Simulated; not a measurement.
# CH4Sn at 3 levels of theory: results, times and hardware

CH4Sn has 6 atoms, and is taken here with a charge of −1 and with spin multiplicity 2. A run at the CCSD(T)/def2-SVPD level (84 basis functions) finished in 17 s, on 1 thread of an Intel Xeon Platinum 8488C (Sapphire Rapids).

Neighbour distances: Sn–C 2.16 Å, Sn–H 1.76 to 1.78 Å, C–H 1.13 Å. Single points, run with an electronic-structure code. Settings: unrestricted; core potential. Hardware for each run: 1 thread of an Intel Xeon Platinum 8488C (Sapphire Rapids).

| Method | Basis | Energy (hartree) | Correlation energy (hartree) | Wall time | Notes |
| --- | --- | --- | --- | --- | --- |
| MP2 | def2-TZVPPD (161 functions) | −253.92971 | −0.50265 | 7.5 s | 5 frozen orbitals |
| CCSD(T) | def2-SVPD (84 functions) | −253.68816 | −0.31759 | 17 s | 5 frozen orbitals |

No ratio is drawn from the two times, since the runs differ in settings.

Another geometry was used too. Neighbour distances: Sn–C 2.10 Å, Sn–H 1.83 to 1.90 Å, C–H 1.12 Å. Single point, run with an electronic-structure code. Settings: def2-SVPD (84 functions); unrestricted; no search from other starts; core potential. r²SCAN-D4 took 2.1 s on 1 thread of an Intel Xeon Platinum 8488C (Sapphire Rapids). Result: energy −254.69803 hartree.

The CCSD(T)/def2-SVPD run was launched with `dft run input.yaml --threads 1 --pin off --max-ram 2610MiB --events-out events.jsonl --progress --plain --runs-dir runs`.

Each time is the wall time of a single run on a shared host, where other jobs can slow it. The program was a development build of December 2026, and later builds may differ in speed. Unless noted, its times include a search for a lower state from other starts. Results belong to these settings; their convergence is not shown here.
